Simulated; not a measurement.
Timings for C2H9AlGeO: r²SCAN, CCSD(T) and more

C2H9AlGeO (SMILES [CH3][Al]([OH])[CH2][GeH3]) has 14 atoms, and is taken here as neutral and with spin multiplicity 1. A run at the CCSD(T)/def2-SVP level (137 basis functions) finished in 55 s, on 2 threads of an Intel Xeon at 2.5 GHz (Skylake/Cascade Lake).

Neighbour distances include: Ge–C 1.97 Å, Al–O 1.71 Å, Al–C 1.95 to 1.96 Å, Ge–H 1.55 Å. Single points, computed with an electronic-structure code. Each one ran with 2 threads of an Intel Xeon at 2.5 GHz (Skylake/Cascade Lake).

Method   Basis                       Energy (hartree)  Correlation energy (hartree)  Wall time  Notes
MP2      def2-TZVPP (309 functions)  −2474.21067       −0.94432                      25 s       17 frozen orbitals
CCSD(T)  def2-SVP (137 functions)    −2473.58302       −0.85117                      55 s       17 frozen orbitals

No ratio is drawn from the two times, since the runs differ in settings.

Another geometry was used too. Neighbour distances include: Ge–C 1.96 Å, Al–O 1.64 Å, Al–C 1.99 to 2.00 Å, Ge–H 1.50 to 1.51 Å. Single point, run with an electronic-structure code. Settings: def2-SVP (137 functions); no search from other starts. r²SCAN-D4 took 8.5 s on 2 threads of an Intel Xeon at 2.5 GHz (Skylake/Cascade Lake). Result: energy −2475.76610 hartree, HOMO–LUMO gap 5.73 eV.

The CCSD(T)/def2-SVP run was launched with:
    dft run input.yaml --threads 2 --pin off --max-ram 5220MiB --events-out events.jsonl --progress --plain --runs-dir runs

Times are wall-clock times, each measured once on a host shared with other jobs, which makes it rough. The times of the program are those of a development build of December 2026. Unless noted, its times include a search for a lower state from other starts. Results belong to these settings; their convergence is not shown here.
